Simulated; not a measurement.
# How long does CCSD(T) take for CH6FInSi?

CH6FInSi (SMILES FC[SiH2][InH2]) has 10 atoms, and is taken here as neutral and with spin multiplicity 1. A run at the CCSD(T)/def2-TZVPP level (238 basis functions) needed 2.6 min, on 4 threads of an Arm Neoverse V2. Every run below took under five minutes.

Neighbour distances include: In–Si 2.57 Å, Si–C 1.92 Å, C–F 1.42 Å, In–H 1.73 Å. Single points, computed with an electronic-structure code. Settings: core potential. Hardware for each run: 4 threads of an Arm Neoverse V2.

| Method | Basis | Energy (hartree) | Correlation energy (hartree) | HOMO–LUMO gap (eV) | Dipole (D) | Wall time | Notes |
| --- | --- | --- | --- | --- | --- | --- | --- |
| LDA | def2-TZVPP (238 functions) | −618.69662 | – | 3.58 | – | 1.2 s |  |
| BLYP-D4 | def2-TZVPP (238 functions) | −621.14815 | – | 3.66 | – | 2.4 s |  |
| B97M-V | def2-TZVPP (238 functions) | −621.11406 | – | 4.04 | – | 9.5 s |  |
| r²SCAN-D4 | def2-TZVPP (238 functions) | −621.19563 | – | 4.23 | 1.55 | 4.9 s | also forces |
| HSE06-D4 | def2-TZVPP (238 functions) | −620.93867 | – | 4.75 | – | 3.1 s |  |
| PBE0-D4 | def2-TZVPP (238 functions) | −620.95411 | – | 5.50 | – | 2.9 s |  |
| r²SCAN0-D4 | def2-TZVPP (238 functions) | −621.14131 | – | 5.81 | – | 4.8 s |  |
| PBE-QIDH | def2-TZVPP (238 functions) | −620.63819 | – | – | – | 6.0 s | 11 frozen orbitals |
| MP2 | def2-QZVPP (446 functions) | −620.06580 | −1.07455 | – | – | 18 s | 11 frozen orbitals |
| RPA@PBE | def2-TZVPP (238 functions) | −620.26732 | −1.35690 | – | – | 5.5 s | 11 frozen orbitals |
| CCSD(T) | def2-TZVPP (238 functions) | −619.88149 | −0.90661 | – | – | 2.6 min | 11 frozen orbitals |

At the same numerical settings on the same kind of machine, PBE-QIDH/def2-TZVPP took about 5.0 times as long as LDA/def2-TZVPP, RPA@PBE/def2-TZVPP about 4.6 times and CCSD(T)/def2-TZVPP about 130 times. No ratio to LDA/def2-TZVPP is drawn for r²SCAN-D4/def2-TZVPP or MP2/def2-QZVPP, since the runs differ in settings.

The CCSD(T)/def2-TZVPP run was launched with `dft run in.yaml --threads 4 --pin off --events-out ev --progress --plain --max-ram 10444MiB`.

Times are wall-clock times, each measured once on a shared host, where other jobs can slow it. The times of the program are those of a development build of December 2026. Unless noted, its times include a search for a lower state from other starts. The results hold for the settings shown, and need not be converged.
